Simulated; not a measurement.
# C4H7B: results and run times by method

C4H7B (SMILES BC(=C)C=C) has 12 atoms, and is taken here as neutral and with spin multiplicity 1. A run at the CCSD(T)/def2-SVP level (105 basis functions) finished in 9.6 s, on 2 threads of an Intel Xeon Platinum 8259CL (Cascade Lake). Every run below took under ten seconds.

Neighbour distances: C–C 1.35 to 1.48 Å, B–C 1.55 Å, C–H 1.10 to 1.11 Å, B–H 1.22 Å. Single points, run with an electronic-structure code. Each run used 2 threads of an Intel Xeon Platinum 8259CL (Cascade Lake).

| Method | Basis | Energy (hartree) | Correlation energy (hartree) | Wall time | Notes |
| --- | --- | --- | --- | --- | --- |
| MP2 | def2-TZVPP (253 functions) | −180.98061 | −0.74465 | 6.9 s | 5 frozen orbitals |
| CCSD(T) | def2-SVP (105 functions) | −180.73561 | −0.69663 | 9.6 s | 5 frozen orbitals |

No ratio is drawn from the two times, since the runs differ in settings.

Another geometry was used too. Neighbour distances: C–C 1.33 to 1.46 Å, B–C 1.55 Å, C–H 1.08 to 1.09 Å, B–H 1.17 Å. Single point, run with an electronic-structure code. Settings: def2-SVP (105 functions); no search from other starts. r²SCAN-D4 took 2.0 s on 2 threads of an Intel Xeon at 2.7 GHz. Result: energy −181.16010 hartree.

The CCSD(T)/def2-SVP run was launched with `dft run input.yaml --threads 2 --pin off --max-ram 5220MiB --events-out events.jsonl --progress --plain --runs-dir runs`.

Each time is the wall time of a single run on a host shared with other jobs, which makes it rough. The times of the program are those of a development build of December 2026. Unless noted, its times include a search for a lower state from other starts. The results hold for the settings shown, and need not be converged.
